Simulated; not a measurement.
Timings for CH3OSi2: PBE, CCSD(T) and more

CH3OSi2 has 7 atoms, and is taken here with a charge of +1 and with spin multiplicity 1. A run at the CCSD(T)/def2-TZVPP level (188 basis functions) needed 2.2 min, on 2 threads of an Arm Neoverse V2.

Neighbour distances: Si–O 1.82 Å, Si–C 1.79 Å, C–O 1.21 Å, Si–H 1.47 Å. Single points, run with an electronic-structure code. Settings: def2-TZVPP (188 functions). Each run used 2 threads of an Arm Neoverse V2.

Method     Energy (hartree)  Correlation energy (hartree)  HOMO–LUMO gap (eV)  Wall time  Notes
PBE-D4     −693.36379        –                             –                   4.1 s
r²SCAN-D4  −693.66498        –                             –                   7.5 s
B3LYP-D4   −693.84043        –                             –                   4.6 s
PBE0-D4    −693.41045        –                             1.90                5.5 s
ωB97M-V    −693.71498        –                             –                   29 s
CCSD(T)    −692.68170        −0.63483                      –                   2.2 min    12 frozen orbitals

With matching settings and hardware, r²SCAN-D4 took about 1.9 times as long as PBE-D4, ωB97M-V about 7.1 times and CCSD(T) about 33 times.

The CCSD(T) run was launched with:
    dft run in.yaml --threads 2 --pin off --events-out ev --progress --plain --max-ram 4352MiB

Each time is the wall time of a single run on a shared host, where other jobs can slow it. The program was a development build of December 2026, and later builds may differ in speed. Unless noted, its times include a search for a lower state from other starts. The results hold for the settings shown, and need not be converged.
